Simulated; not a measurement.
C4H7NSe: results and run times by method

C4H7NSe (SMILES N#CCCC[SeH]) has 13 atoms, and is taken here as neutral and with spin multiplicity 1. A run at the CCSD(T)/def2-SVP level (137 basis functions) needed 28 s, on 4 threads of an Arm Neoverse V1. Every run below took under a minute.

Neighbour distances include: C–Se 1.98 Å, C–N 1.16 Å, C–C 1.46 to 1.54 Å, Se–H 1.48 Å. Single points, computed with an electronic-structure code. Each one ran with 4 threads of an Arm Neoverse V1.

Method   Basis                       Energy (hartree)  Correlation energy (hartree)  Wall time  Notes
MP2      def2-TZVPP (301 functions)  −2611.04298       −1.13314                      8.1 s      14 frozen orbitals
CCSD(T)  def2-SVP (137 functions)    −2610.39966       −1.02376                      28 s       14 frozen orbitals

No cost ratio is given, since the runs differ in settings.

Another geometry was used too. Neighbour distances include: C–Se 1.98 Å, C–N 1.14 Å, C–C 1.44 to 1.53 Å, Se–H 1.45 Å. Single point, computed with an electronic-structure code. Settings: def2-SVP (137 functions); no search from other starts. r²SCAN-D4 took 2.0 s on 4 threads of an Arm Neoverse V1. Result: energy −2612.34139 hartree.

The CCSD(T)/def2-SVP run was launched with:
    dft run input.yaml --threads 4 --pin off --max-ram 7830MiB --events-out events.jsonl --progress --plain --runs-dir runs

Each time is the wall time of a single run on a host shared with other jobs, which makes it rough. The program was a development build of December 2026, and later builds may differ in speed. Unless noted, its times include a search for a lower state from other starts. Results belong to these settings; their convergence is not shown here.
